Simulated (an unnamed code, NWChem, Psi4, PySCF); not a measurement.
# The cost of calculations on IF

IF (SMILES FI) has 2 atoms, and is taken here as neutral and with spin multiplicity 3, which need not be its ground state. A run at the CCSD(T)/def2-TZVP level (81 basis functions) took 19 s in the unnamed code, on 1 thread of an Arm Neoverse V2. Every run below took under five minutes.

Neighbour distances: I–F 1.91 Å. Single points, run with the unnamed code. Settings: unrestricted. Hardware for each run: 1 thread of an Arm Neoverse V2.

| Method | Basis | Energy (hartree) | Correlation energy (hartree) | Wall time | Notes |
| --- | --- | --- | --- | --- | --- |
| PBE | def2-TZVP (81 functions) | −397.38390 | – | 5.7 s | core potential |
| SVWN5 | def2-TZVP (81 functions) | −396.44402 | – | 3.9 s | core potential |
| r²SCAN | def2-TZVP (81 functions) | −397.55939 | – | 12 s | core potential |
| HF | def2-TZVP (81 functions) | −396.03217 | – | 2.4 s | core potential |
| B3LYP | def2-TZVP (81 functions) | −397.57829 | – | 7.2 s | core potential |
| PBE0 | def2-TZVP (81 functions) | −397.39998 | – | 5.4 s | core potential |
| ωB97M-V | def2-TZVP (81 functions) | −397.43746 | – | 34 s | core potential |
| B2PLYP | def2-TZVP (81 functions) | −397.25972 | – | 6.3 s | 5 frozen orbitals; core potential |
| MP2 | def2-TZVP (81 functions) | −396.76263 | −0.73047 | 2.6 s | 5 frozen orbitals; core potential |
| RPA@PBE | def2-TZVP (81 functions) | −396.98456 | −0.98771 | 9.6 s | 5 frozen orbitals; core potential |
| CCSD(T) | def2-TZVP (81 functions) | −396.75492 | −0.72276 | 19 s | 5 frozen orbitals; core potential |
| CCSDT | STO-3G (32 functions) | −6948.56645 | −0.02532 | 1.0 s | 19 frozen orbitals |
| CCSDT(Q) | STO-3G (32 functions) | −6948.56645 | −0.02532 | 1.1 s | 19 frozen orbitals |
| CCSDTQ | STO-3G (32 functions) | −6948.56645 | −0.02532 | 3.3 s | 19 frozen orbitals |
| full CI | STO-3G (32 functions) | −6948.56645 | – | 1.0 s | 19 frozen orbitals |

No ratio to PBE/def2-TZVP is drawn for the higher levels, because of different settings or searches for a lower state. MP2/def2-TZVP gives 101 % of the correlation energy of CCSD(T)/def2-TZVP. The T1 diagnostic reaches 0.048, so coupled cluster is less dependable here than usual.

The geometry is the same as above. Single points, computed with Psi4 1.11. Settings: def2-TZVP (81 functions); unrestricted; core potential.

| Method | Energy (hartree) | Correlation energy (hartree) | Dipole (D) | Hardware | Notes |
| --- | --- | --- | --- | --- | --- |
| PBE | −397.38390 | – | 1.59 | 1 thread, AMD EPYC 9R45 (Zen 5) | also forces |
| r²SCAN | −397.55916 | – | 1.73 | 1 thread, AMD EPYC 9R45 (Zen 5) | also forces |
| HF | −396.03217 | – | 2.52 | 1 thread, AMD EPYC 7R43 (Zen 3) | also forces |
| B3LYP | −397.57829 | – | 1.88 | 1 thread, AMD EPYC 7R43 (Zen 3) | also forces |
| DSD-PBEP86 | −397.04150 | – | – | 1 thread, AMD EPYC 7R43 (Zen 3) | 5 frozen orbitals; density fitting for correlation |
| MP2 | −396.76263 | −0.73047 | – | 1 thread, AMD EPYC 7R43 (Zen 3) | 5 frozen orbitals |
| MP3 | −396.72599 | −0.69382 | – | 1 thread, AMD EPYC 7R43 (Zen 3) | 5 frozen orbitals |
| CCSD | −396.73844 | −0.70628 | – | 1 thread, AMD EPYC 7R43 (Zen 3) | 5 frozen orbitals |

MP2 gives 103 % of the correlation energy of CCSD.

The geometry is the same as above. Single points, run with NWChem 7.3.0. Settings: def2-TZVP (81 functions); unrestricted; core potential.

| Method | Energy (hartree) | Correlation energy (hartree) | Dipole (D) | Hardware | Notes |
| --- | --- | --- | --- | --- | --- |
| PBE | −397.38390 | – | 1.59 | 1 thread, Intel Xeon Platinum 8488C (Sapphire Rapids) |  |
| r²SCAN | −397.55939 | – | 1.72 | 1 thread, Intel Xeon Platinum 8488C (Sapphire Rapids) |  |
| HF | −396.03217 | – | 2.52 | 1 thread, Intel Xeon Platinum 8488C (Sapphire Rapids) |  |
| PBE0 | −397.39998 | – | – | 1 thread, Intel Xeon Platinum 8488C (Sapphire Rapids) |  |
| B2PLYP | −397.25972 | – | – | 1 thread, Intel Xeon Platinum 8488C (Sapphire Rapids) | 5 frozen orbitals |
| MP2 | −396.76263 | −0.73047 | – | 1 thread, Intel Xeon Platinum 8488C (Sapphire Rapids) | 5 frozen orbitals |
| MP3 | −396.72599 | −0.69382 | – | 1 thread, Intel Xeon Platinum 8259CL (Cascade Lake) | 5 frozen orbitals |
| CCSD | −396.73844 | −0.70628 | – | 1 thread, AMD EPYC 9R45 (Zen 5) | 5 frozen orbitals |

MP2 gives 103 % of the correlation energy of CCSD.

The geometry is the same as above. Single points, run with PySCF 2.14.0. Settings: def2-TZVP (81 functions); unrestricted; core potential. Each run used 1 thread of an Arm Neoverse V2.

| Method | Energy (hartree) | Correlation energy (hartree) | Dipole (D) | Notes |
| --- | --- | --- | --- | --- |
| PBE | −397.38390 | – | 1.59 |  |
| r²SCAN | −397.55940 | – | 1.73 |  |
| PBE0 | −397.39998 | – | 1.91 |  |
| B2PLYP | −397.25972 | – | – | 5 frozen orbitals |
| CCSD(T) | −396.75492 | −0.72276 | – | 5 frozen orbitals |

The CCSD(T)/def2-TZVP (unnamed code) run was launched with `dft run molecule.yaml --threads 1 --pin off --max-ram 3480MiB --events-out events.jsonl --progress --plain --runs-dir runs`.

Times are wall-clock times, each measured once on a host shared with other jobs, which makes it rough. The times of the unnamed code are those of a development build of December 2026. Unless noted, its times include a search for a lower state from other starts. The results hold for the settings shown, and need not be converged.
